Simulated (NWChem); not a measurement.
# HSF2: results and run times by method

HSF2 has 4 atoms, and is taken here with a charge of −1 and with spin multiplicity 1. A run at the PBE0-D2/STO-3G level (20 basis functions) finished in 6.0 s in NWChem, on 1 thread of an Intel Xeon Platinum 8488C (Sapphire Rapids). Every run below took under ten seconds.

Neighbour distances: F–F 1.38 Å, S–H 1.35 Å. No bond of normal length joins HS and F2, which come within 3.58 Å. Single point, run with NWChem 7.3.0. Settings: STO-3G (20 functions). PBE0-D2 took 6.0 s on 1 thread of an Intel Xeon Platinum 8488C (Sapphire Rapids). Result: energy −590.54293 hartree.

Another geometry was used too. Neighbour distances: F–F 1.38 Å, S–H 1.35 Å. No bond of normal length joins HS and F2, which come within 3.59 Å. Single point, computed with NWChem 7.3.0. Settings: STO-3G (20 functions). HF took 0.80 s on 1 thread of an Intel Xeon Platinum 8488C (Sapphire Rapids). Result: energy −589.48161 hartree.

The PBE0-D2 run was launched with `nwchem mymol.nw > mymol.out`.

Times are wall-clock times, each measured once on a shared host, where other jobs can slow it. The results hold for the settings shown, and need not be converged.
